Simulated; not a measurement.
# BNH2S: results and run times by method

BNH2S has 5 atoms, and is taken here as neutral and with spin multiplicity 3, which need not be its ground state. A run at the r²SCAN-D4/def2-SVP level (56 basis functions) took 2.7 s, on 1 thread of an Arm Neoverse V1. Every run below took under ten seconds.

Neighbour distances: B–N 1.25 Å, S–H 1.33 Å, N–H 0.99 Å. No bond of normal length joins BNH and HS, which come within 2.88 Å. Single points, run with an electronic-structure code. Settings: unrestricted. Hardware for each run: 1 thread of an Arm Neoverse V1.

| Method | Basis | Energy (hartree) | Wall time | Notes |
| --- | --- | --- | --- | --- |
| r²SCAN-D4 | def2-SVP (56 functions) | −478.60404 | 2.7 s | no search from other starts |
| HF | STO-3G (21 functions) | −472.30799 | 0.26 s |  |

No ratio is drawn from the two times, since the runs differ in settings. ⟨S²⟩ of the unrestricted determinant reaches 2.20, against 2.00 for a pure spin state.

The r²SCAN-D4/def2-SVP run was launched with `dft run input.yaml --threads 1 --pin off --max-ram 2610MiB --events-out events.jsonl --progress --plain --runs-dir runs`.

Each time is the wall time of a single run on a shared host, where other jobs can slow it. The program was a development build of December 2026, and later builds may differ in speed. Unless noted, its times include a search for a lower state from other starts. The results hold for the settings shown, and need not be converged.
